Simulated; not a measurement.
# The cost of calculations on AgCu32I32

The system is a supercell of composition AgCu32I32 with a charge of +1 per cell. A run at the HSE06 level (65 atoms, 1×1×1 shifted k mesh) needed 2.0 min, on one NVIDIA H100 GPU and 4 threads of an AMD EPYC 7R13 (Zen 3). Every run below took under five minutes.

Cell: 65 atoms, edges of 11.882 Å, angles of 90°, 25.81 Å³ per atom. Single points with forces, populations and analysis of states, run with an electronic-structure code. Settings: a 1×1×1 shifted k mesh; no spin polarisation; symmetry off. Each one ran with one NVIDIA H100 GPU and 4 threads of an AMD EPYC 7R13 (Zen 3).

| Method | Basis | Gap (eV) | Largest force (eV/Å) | Wall time | Notes |
| --- | --- | --- | --- | --- | --- |
| r²SCAN | PAW, 500 eV | 1.62 | 0.061 | 13 s |  |
| HSE06 | PAW, 420 eV | 2.56 | 0.239 | 2.0 min | also fields on a grid |

No cost ratio is given, since the runs differ in settings.

The HSE06 run was launched with `dft run in.yaml --threads 4 --pin off --max-ram 42750MiB --runs-dir r --events-out ev --progress --plain --backend cuda --devices 0, --max-vram 37GiB`.

Each time is the wall time of a single run on a host shared with other jobs, which makes it rough. Other jobs may have used the GPU too. The times of the program are those of a development build of December 2026. Gaps lie between the cell's highest filled and lowest empty level on the k mesh. The results hold for the settings shown, and need not be converged.
